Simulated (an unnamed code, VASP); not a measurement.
# What r²SCAN cost for CsAuBr3

The system is a periodic cell of composition CsAuBr3. A relaxation of cell and atoms at the r²SCAN+rVV10 level (10 atoms, 4×4×4 k mesh) needed 98 s in the unnamed code, on 4 threads of an AMD EPYC (Zen 3).

Starting cell: 10 atoms, edges of 7.546 Å, angles of 60°, 30.37 Å³ per atom. Relaxation of cell and atoms, computed with the unnamed code. Further output: fields on a grid. Settings: plane waves to 500 eV with PAW; a 4×4×4 k mesh; no spin polarisation. r²SCAN+rVV10 took 98 s on 4 threads of an AMD EPYC (Zen 3). Result: relaxed volume 30.84 Å³/atom, no gap.

The cell is the same as at the start above. Single point with forces, stress and fields on a grid, run with VASP 6.6.1. Settings: plane waves to 500 eV with PAW (Au, Br, Cs_sv); a 4×4×4 k mesh; no spin polarisation; PBEsol with 1 MPI rank on an AMD EPYC (Zen 5). Result: no gap, pressure 0.0 GPa.

The r²SCAN+rVV10 run was launched with `dft run input.yaml --threads 4 --pin off --max-ram 4608MiB --backend cpu --events-out ev --progress --plain --runs-dir out`.

Times are wall-clock times, each measured once on a host shared with other jobs, which makes it rough. The unnamed code was a development build of December 2026, and later builds may differ in speed. Results belong to these settings; their convergence is not shown here.
